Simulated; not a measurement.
# The cost of calculations on C4H8Li

C4H8Li (SMILES C[CH][CH]C.[Li]) has 13 atoms, and is taken here as neutral and with spin multiplicity 2. A run at the CCSD(T)/def2-SVP level (105 basis functions) needed 37 s, on 2 threads of an Arm Neoverse V1. Every run below took under a minute.

Neighbour distances: C–C 1.34 to 1.50 Å, C–H 1.09 to 1.10 Å. No bond of normal length joins C4H8 and Li, which come within 2.65 Å. Single points, run with an electronic-structure code. Settings: unrestricted. Each one ran with 2 threads of an Arm Neoverse V1.

| Method | Basis | Energy (hartree) | Correlation energy (hartree) | Dipole (D) | Wall time | Notes |
| --- | --- | --- | --- | --- | --- | --- |
| PBE0 | def2-TZVPD (237 functions) | −164.55017 | – | 4.19 | 16 s | also forces |
| MP2 | def2-TZVPP (255 functions) | −164.31973 | −0.71767 | – | 20 s | 4 frozen orbitals |
| CCSD(T) | def2-SVP (105 functions) | −164.06571 | −0.64102 | – | 37 s | 4 frozen orbitals |

No ratio to PBE0/def2-TZVPD is drawn for MP2/def2-TZVPP or CCSD(T)/def2-SVP, since the runs differ in settings.

The CCSD(T)/def2-SVP run was launched with `dft run input.yaml --threads 2 --pin off --max-ram 4350MiB --events-out events.jsonl --progress --plain --runs-dir runs`.

Times are wall-clock times, each measured once on a shared host, where other jobs can slow it. The program was a development build of December 2026, and later builds may differ in speed. Unless noted, its times include a search for a lower state from other starts. Results belong to these settings; their convergence is not shown here.
